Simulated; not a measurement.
# What MP2 and CCSD(T) cost for BSi2H3F

BSi2H3F (SMILES F[SiH]1[BH-]=[SiH]1) has 7 atoms, and is taken here with a charge of −1 and with spin multiplicity 1. A run at the CCSD(T)/def2-SVPD level (115 basis functions) needed 4.5 s, on 2 threads of an Intel Xeon 6975P-C (Granite Rapids). Every run below took under ten seconds.

Neighbour distances include: Si–Si 2.20 Å, Si–F 1.70 Å, B–Si 1.88 to 1.98 Å, Si–H 1.51 to 1.52 Å. Single points, computed with an electronic-structure code. Hardware for each run: 2 threads of an Intel Xeon 6975P-C (Granite Rapids).
- MP2 (def2-TZVPPD, 224 functions; 12 frozen orbitals): 3.6 s; energy −704.41695 hartree, correlation energy −0.62032 hartree
- CCSD(T) (def2-SVPD, 115 functions; 12 frozen orbitals): 4.5 s; energy −704.01263 hartree, correlation energy −0.56565 hartree

No ratio is drawn from the two times, since the runs differ in settings.

The CCSD(T)/def2-SVPD run was launched with `dft run input.yaml --threads 2 --pin off --max-ram 4350MiB --events-out events.jsonl --progress --plain --runs-dir runs`.

Each time is the wall time of a single run on a host shared with other jobs, which makes it rough. The times of the program are those of a development build of December 2026. Unless noted, its times include a search for a lower state from other starts. Results belong to these settings; their convergence is not shown here.
